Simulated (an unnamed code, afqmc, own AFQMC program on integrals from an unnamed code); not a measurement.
# The cost of calculations on SiNH

SiNH has 3 atoms, and is taken here as neutral and with spin multiplicity 1. A run at the CCSDT(Q)/cc-pVTZ level (78 basis functions) needed 59 s in the unnamed code, on 1 thread of an Arm Neoverse V1.

Neighbour distances: Si–N 1.56 Å, Si–H 1.49 Å. The geometry need not be a minimum. Single points, run with the unnamed code.

| Method | Basis | Energy (hartree) | Correlation energy (hartree) | Wall time | Hardware | Notes |
| --- | --- | --- | --- | --- | --- | --- |
| PBE | cc-pVTZ (78 functions) | −344.53961 | – | 1.5 s | 1 thread, Arm Neoverse V1 | unrestricted |
| r²SCAN | cc-pVTZ (78 functions) | −344.68574 | – | 4.1 s | 1 thread, Arm Neoverse V1 | unrestricted |
| HF | cc-pVTZ (78 functions) | −343.84868 | – | 2.2 s | 1 thread, Arm Neoverse V1 | unrestricted |
| B3LYP | cc-pVTZ (78 functions) | −344.76246 | – | 1.6 s | 1 thread, Arm Neoverse V1 | unrestricted |
| PBE0 | cc-pVTZ (78 functions) | −344.54787 | – | 3.8 s | 1 thread, Arm Neoverse V1 | unrestricted |
| ωB97M-V | cc-pVTZ (78 functions) | −344.69963 | – | 7.5 s | 1 thread, Arm Neoverse V1 | unrestricted |
| B2PLYP | cc-pVTZ (78 functions) | −344.59136 | – | 8.5 s | 1 thread, Arm Neoverse V1 | 6 frozen orbitals; unrestricted |
| MP2 | 6-31G (24 functions) | −343.87695 | −0.13097 | 0.61 s | 1 thread, Arm Neoverse V1 | 6 frozen orbitals; unrestricted |
| RPA@PBE | cc-pVTZ (78 functions) | −344.34774 | −0.54829 | 2.4 s | 1 thread, Arm Neoverse V1 | 6 frozen orbitals; unrestricted |
| SC-NEVPT2(2,2) | 6-31G (24 functions) | −343.93679 | – | 0.33 s | 1 thread, Arm Neoverse V1 | frozen core |
| CCSD(T) | cc-pVTZ (78 functions) | −344.20003 | −0.37077 | 1.4 s | 1 thread, Arm Neoverse V1 | 6 frozen orbitals |
| CCSD(T) | def2-QZVPP (157 functions) | −344.22811 | −0.38771 | 12 s | 1 thread, Arm Neoverse V2 | 6 frozen orbitals |
| CCSDT(Q) | cc-pVTZ (78 functions) | −344.20361 | −0.37435 | 59 s | 1 thread, Arm Neoverse V1 | 6 frozen orbitals |
| CCSDTQ | 6-31G (24 functions) | −343.95215 | −0.23310 | 9.0 s | 1 thread, Arm Neoverse V1 | 6 frozen orbitals |
| CCSDTQ | cc-pVDZ (37 functions) | −344.11879 | −0.31963 | 24 s | 1 × NVIDIA H100 + 2 threads, AMD EPYC 7R13 (Zen 3) | 6 frozen orbitals |
| full CI | 6-31G (24 functions) | −343.95265 | – | 1.8 min | 1 thread, Arm Neoverse V1 | 6 frozen orbitals |

At the same numerical settings on the same kind of machine, CCSDT(Q)/cc-pVTZ took about 44 times as long as CCSD(T)/cc-pVTZ. No ratio to CCSD(T)/cc-pVTZ is drawn for CCSDTQ/6-31G, CCSDTQ/cc-pVDZ or full CI/6-31G, since the runs differ in hardware or settings. ⟨S²⟩ of the unrestricted determinant reaches 1.07, against 0.00 for a pure spin state. CCSDT(Q)/cc-pVTZ lies 3.58 millihartree below CCSD(T)/cc-pVTZ.

The geometry is the same as above. Single point, computed with afqmc (an in-house AFQMC program). Settings: cc-pVDZ (37 functions); 10 correlated electrons; integrals made beforehand. AFQMC/HF (phaseless, with the HF trial state; statistical error 3.27 millihartree) result: energy −344.11651 hartree.

The CCSDT(Q)/cc-pVTZ run was launched with `dft run in.yaml --threads 1 --pin off --events-out ev --progress --plain --max-ram 2393MiB`.

Times are wall-clock times, each measured once on a host shared with other jobs, which makes it rough. Other jobs may have used the GPU too. The times of the unnamed code are those of a development build of December 2026. Unless noted, its times include a search for a lower state from other starts. The results hold for the settings shown, and need not be converged.
